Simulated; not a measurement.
# What PBE and MP2 cost for As2Se3

As2Se3 has 5 atoms, and is taken here as neutral and with spin multiplicity 3, which need not be its ground state. A run at the MP2/def2-TZVP level (240 basis functions) finished in 35 s, on 4 threads of an Arm Neoverse V1, building on an earlier run. Every run below took under five minutes.

Neighbour distances: Se–Se 2.78 Å, As–Se 2.41 Å, As–As 2.52 Å. Single points, run with an electronic-structure code. Settings: unrestricted; no search from other starts. Each one ran with 4 threads of an Arm Neoverse V1.

| Method | Basis | Energy (hartree) | Correlation energy (hartree) | Wall time | Notes |
| --- | --- | --- | --- | --- | --- |
| PBE-D4 | def2-TZVP (240 functions) | −11674.78095 | – | 8.0 s | started from an earlier run |
| r²SCAN-D4 | def2-TZVP (240 functions) | −11676.45133 | – | 20 s | started from an earlier run |
| HF | STO-3G (90 functions) | −11539.32384 | – | 4.7 s |  |
| BHLYP-D4 | def2-TZVP (240 functions) | −11676.41981 | – | 53 s | started from an earlier run |
| PBE0-D4 | def2-TZVP (240 functions) | −11675.11117 | – | 23 s | started from an earlier run |
| r²SCAN0-D4 | def2-TZVP (240 functions) | −11676.38759 | – | 61 s | started from an earlier run |
| MP2 | def2-TZVP (240 functions) | −11669.27762 | −1.29188 | 35 s | 45 frozen orbitals; started from an earlier run |

No ratio to PBE-D4/def2-TZVP is drawn for the higher levels, because of a start from an earlier run.

The MP2/def2-TZVP run was launched with `dft run in.yaml --threads 4 --pin off --events-out ev --progress --plain --max-ram 4787MiB`.

Each time is the wall time of a single run on a host shared with other jobs, which makes it rough. The program was a development build of December 2026, and later builds may differ in speed. The results hold for the settings shown, and need not be converged.
